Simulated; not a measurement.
# The cost of calculations on C2H5AlBBr

C2H5AlBBr has 10 atoms, and is taken here as neutral and with spin multiplicity 1. A run at the r²SCAN-D4/def2-SVP level (117 basis functions) needed 2.5 s, on 2 threads of an Arm Neoverse V1. Every run below took under ten seconds.

Neighbour distances include: Al–Br 2.28 Å, Al–B 2.07 Å, C–C 1.20 Å, Al–H 1.56 Å. No bond of normal length joins C2H2 and AlBH3Br, which come within 2.58 Å. Single points, computed with an electronic-structure code. Each one ran with 2 threads of an Arm Neoverse V1.

| Method | Basis | Energy (hartree) | Wall time | Notes |
| --- | --- | --- | --- | --- |
| r²SCAN-D4 | def2-SVP (117 functions) | −2920.00788 | 2.5 s | no search from other starts |
| HF | STO-3G (47 functions) | −2885.69501 | 0.29 s |  |

No ratio is drawn from the two times, since the runs differ in settings.

The r²SCAN-D4/def2-SVP run was launched with `dft run input.yaml --threads 2 --pin off --max-ram 4350MiB --events-out events.jsonl --progress --plain --runs-dir runs`.

Each time is the wall time of a single run on a host shared with other jobs, which makes it rough. The program was a development build of December 2026, and later builds may differ in speed. Unless noted, its times include a search for a lower state from other starts. Results belong to these settings; their convergence is not shown here.
